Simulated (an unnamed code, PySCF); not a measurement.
# What CCSD(T) cost for C5H4F2S

C5H4F2S (SMILES FCc1ccc(F)s1) has 12 atoms, and is taken here as neutral and with spin multiplicity 1. A run at the CCSD(T)/def2-SVP level (136 basis functions) needed 27 s in the unnamed code, on 4 threads of an Arm Neoverse V1.

Neighbour distances: C–S 1.73 to 1.74 Å, C–F 1.33 to 1.37 Å, C–C 1.35 to 1.49 Å, C–H 1.07 to 1.10 Å. TDDFT calculations with polarisability, computed with PySCF 2.14.0 (with in-house routines). Settings: density fitting. Each one ran with 1 thread of an Arm Neoverse V2.

| Method | Basis | Lowest singlet excitation (eV) | HOMO–LUMO gap (eV) | Notes |
| --- | --- | --- | --- | --- |
| BP86 | aug-cc-pVDZ (224 functions) | 4.94 | 4.16 | 6 singlets and 5 triplets; Tamm–Dancoff; continuum solvent, dichloromethane |
| PBE0 | def2-SVPD (205 functions) | 5.32 | 6.10 | 6 singlets and 2 triplets |

Another geometry was used too. Neighbour distances: C–S 1.75 Å, C–F 1.33 to 1.38 Å, C–C 1.36 to 1.50 Å, C–H 1.09 to 1.11 Å. Single points, computed with the unnamed code. Hardware for each run: 4 threads of an Arm Neoverse V1.

| Method | Basis | Energy (hartree) | Correlation energy (hartree) | Wall time | Notes |
| --- | --- | --- | --- | --- | --- |
| MP2 | def2-TZVPP (315 functions) | −789.66345 | −1.46030 | 12 s | 12 frozen orbitals |
| CCSD(T) | def2-SVP (136 functions) | −788.83344 | −1.23474 | 27 s | 12 frozen orbitals |

No cost ratio is given, since the runs differ in settings.

Neighbour distances: C–S 1.73 to 1.74 Å, C–F 1.33 to 1.37 Å, C–C 1.35 to 1.49 Å, C–H 1.07 to 1.10 Å. Single point, computed with the unnamed code. Settings: def2-SVP (136 functions); no search from other starts. r²SCAN-D4 took 1.8 s on 4 threads of an Arm Neoverse V1. Result: energy −790.13929 hartree.

The CCSD(T)/def2-SVP run was launched with `dft run input.yaml --threads 4 --pin off --max-ram 7830MiB --events-out events.jsonl --progress --plain --runs-dir runs`.

Each time is the wall time of a single run on a host shared with other jobs, which makes it rough. The unnamed code was a development build of December 2026, and later builds may differ in speed. Unless noted, its times include a search for a lower state from other starts. Results belong to these settings; their convergence is not shown here.
